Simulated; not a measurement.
# CH4NNaO at 3 levels of theory: results, times and hardware

CH4NNaO has 8 atoms, and is taken here as neutral and with spin multiplicity 1. A run at the CCSD(T)/def2-TZVP level (149 basis functions) took 67 s, on 1 thread of an Arm Neoverse V1.

Neighbour distances include: Na–O 2.08 Å, Na–N 2.31 Å, Na–C 2.62 Å, C–O 1.33 Å. Single points, run with an electronic-structure code. Each run used 1 thread of an Arm Neoverse V1.

| Method | Basis | Energy (hartree) | Correlation energy (hartree) | HOMO–LUMO gap (eV) | Dipole (D) | Wall time | Notes |
| --- | --- | --- | --- | --- | --- | --- | --- |
| PBE0 | def2-TZVPD (185 functions) | −332.57638 | – | 4.07 | 6.12 | 8.7 s | also forces |
| CCSD(T) | def2-TZVP (149 functions) | −332.28517 | −0.84968 | – | – | 67 s | 4 frozen orbitals |

No ratio is drawn from the two times, since the runs differ in settings.

Another geometry was used too. Neighbour distances include: Na–O 1.87 Å, Na–N 2.42 Å, Na–C 2.52 Å, C–O 1.32 Å. Single point, computed with an electronic-structure code. Settings: def2-SVP (77 functions); no search from other starts. r²SCAN-D4 took 2.2 s on 1 thread of an Arm Neoverse V1. Result: energy −332.47713 hartree.

The CCSD(T)/def2-TZVP run was launched with `dft run input.yaml --threads 1 --pin off --max-ram 2610MiB --events-out events.jsonl --progress --plain --runs-dir runs`.

Each time is the wall time of a single run on a host shared with other jobs, which makes it rough. The program was a development build of December 2026, and later builds may differ in speed. Unless noted, its times include a search for a lower state from other starts. The results hold for the settings shown, and need not be converged.
